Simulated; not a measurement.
# What PBE and CCSD(T) cost for O3

O3 has 3 atoms, and is taken here with a charge of −1 and with spin multiplicity 2. A run at the CCSD(T)/def2-TZVPP level (93 basis functions) needed 11 s, on 1 thread of an Arm Neoverse V2. Every run below took under a minute.

Neighbour distances: O–O 1.35 Å. Single points, computed with an electronic-structure code. Settings: def2-TZVPP (93 functions); unrestricted. Each one ran with 1 thread of an Arm Neoverse V2.

| Method | Energy (hartree) | Correlation energy (hartree) | Wall time | Notes |
| --- | --- | --- | --- | --- |
| BLYP | −225.59925 | – | 1.2 s |  |
| PBE | −225.39329 | – | 1.1 s |  |
| r²SCAN | −225.49567 | – | 2.9 s |  |
| HF | −224.45248 | – | 2.0 s |  |
| B3LYP | −225.59933 | – | 1.4 s |  |
| PBE0-D4 | −225.35911 | – | 1.4 s |  |
| ωB97M-V | −225.53333 | – | 4.8 s |  |
| B2PLYP | −225.45482 | – | 3.3 s | 3 frozen orbitals |
| MP2 | −225.16642 | −0.71393 | 3.6 s | 3 frozen orbitals |
| RPA@PBE | −225.49143 | −1.09247 | 2.5 s | 3 frozen orbitals |
| CCSD(T) | −225.20437 | −0.75188 | 11 s | 3 frozen orbitals |

No ratio to PBE is drawn for the higher levels, because of different settings or searches for a lower state. MP2 gives 95 % of the correlation energy of CCSD(T).

The CCSD(T) run was launched with `dft run job.yaml --threads 1 --pin off --max-ram 3480MiB --events-out events.jsonl --progress --plain --runs-dir runs`.

Each time is the wall time of a single run on a shared host, where other jobs can slow it. The program was a development build of December 2026, and later builds may differ in speed. Unless noted, its times include a search for a lower state from other starts. The results hold for the settings shown, and need not be converged.
